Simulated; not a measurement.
# CH4CuGaSi at 2 levels of theory: results, times and hardware

CH4CuGaSi has 8 atoms, and is taken here as neutral and with spin multiplicity 1. A run at the r²SCAN-D4/def2-SVP level (115 basis functions) needed 1.4 s, on 2 threads of an Intel Xeon 6975P-C (Granite Rapids).

Neighbour distances include: Cu–Ga 2.85 Å, Ga–C 2.23 Å, Cu–C 2.02 Å, Si–C 1.79 Å. Single points, run with an electronic-structure code. Each one ran with 2 threads of an Intel Xeon 6975P-C (Granite Rapids).

| Method | Basis | Energy (hartree) | HOMO–LUMO gap (eV) | Wall time | Notes |
| --- | --- | --- | --- | --- | --- |
| r²SCAN-D4 | def2-SVP (115 functions) | −3894.63952 | 1.74 | 1.4 s | no search from other starts |
| HF | STO-3G (54 functions) | −3846.34941 | – | 3.9 s |  |

No cost ratio is given, since the runs differ in settings.

The r²SCAN-D4/def2-SVP run was launched with `dft run input.yaml --threads 2 --pin off --max-ram 4350MiB --events-out events.jsonl --progress --plain --runs-dir runs`.

Times are wall-clock times, each measured once on a host shared with other jobs, which makes it rough. The program was a development build of December 2026, and later builds may differ in speed. Unless noted, its times include a search for a lower state from other starts. The results hold for the settings shown, and need not be converged.
